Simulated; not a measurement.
# CdS2 at 2 levels of theory: results, times and hardware

The system is a crystal of composition CdS2. A relaxation of cell and atoms at the r²SCAN+rVV10 level (6 atoms, 6×4×6 k mesh) finished in 2.6 min, on 2 threads of an Arm Neoverse N1.

Starting cell: 6 atoms, space group Pnnm, edges of 5.017, 6.269 and 4.045 Å, angles of 90°, 21.20 Å³ per atom. Relaxation of cell and atoms, run with an electronic-structure code. Settings: plane waves to 500 eV with PAW; a 6×4×6 k mesh; no spin polarisation. r²SCAN+rVV10 took 2.6 min on 2 threads of an Arm Neoverse N1. Result: relaxed volume 21.49 Å³/atom, gap 1.06 eV.

Starting cell: 6 atoms, space group Pnnm, edges of 5.260, 6.420 and 4.010 Å, angles of 90°, 22.57 Å³ per atom. Relaxation of cell and atoms, run with an electronic-structure code. Settings: plane waves to 420 eV with PAW; a 3×3×4 k mesh; no spin polarisation. PBE took 27 s on 1 thread of an Intel Xeon at 2.5 GHz (Skylake/Cascade Lake). Result: relaxed volume 22.42 Å³/atom, gap 0.65 eV.

The r²SCAN+rVV10 run was launched with `dft run input.yaml --threads 2 --pin off --max-ram 2211MiB --backend cpu --events-out ev --progress --plain --runs-dir out`.

Times are wall-clock times, each measured once on a host shared with other jobs, which makes it rough. The times of the program are those of a development build of December 2026. Gaps are read on the k mesh, which can miss the band edges. The results hold for the settings shown, and need not be converged.
